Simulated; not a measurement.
# Timings for C2HSe: PBE, CCSD(T) and more

C2HSe (SMILES C#C[Se]) has 4 atoms, and is taken here as neutral and with spin multiplicity 2. A run at the CCSD(T)/def2-TZVPP level (124 basis functions) finished in 75 s, on 2 threads of an Arm Neoverse V2. Every run below took under five minutes.

Neighbour distances: C–Se 1.77 Å, C–C 1.22 Å, C–H 1.06 Å. Single points, run with an electronic-structure code. Settings: def2-TZVPP (124 functions); unrestricted. Each run used 2 threads of an Arm Neoverse V2.

| Method | Energy (hartree) | Correlation energy (hartree) | Wall time | Notes |
| --- | --- | --- | --- | --- |
| PBE-D4 | −2477.83919 | – | 24 s |  |
| r²SCAN-D4 | −2478.23722 | – | 2.4 min |  |
| B3LYP-D4 | −2478.33737 | – | 82 s |  |
| PBE0-D4 | −2477.91451 | – | 18 s |  |
| ωB97M-V | −2478.13053 | – | 55 s |  |
| CCSD(T) | −2476.68630 | −0.57780 | 75 s | 11 frozen orbitals |

No ratio to PBE-D4 is drawn for the higher levels, because of different settings or searches for a lower state. ⟨S²⟩ of the unrestricted determinant reaches 0.92, against 0.75 for a pure spin state.

The CCSD(T) run was launched with `dft run in.yaml --threads 2 --pin off --events-out ev --progress --plain --max-ram 4352MiB`.

Times are wall-clock times, each measured once on a shared host, where other jobs can slow it. The times of the program are those of a development build of December 2026. Unless noted, its times include a search for a lower state from other starts. The results hold for the settings shown, and need not be converged.
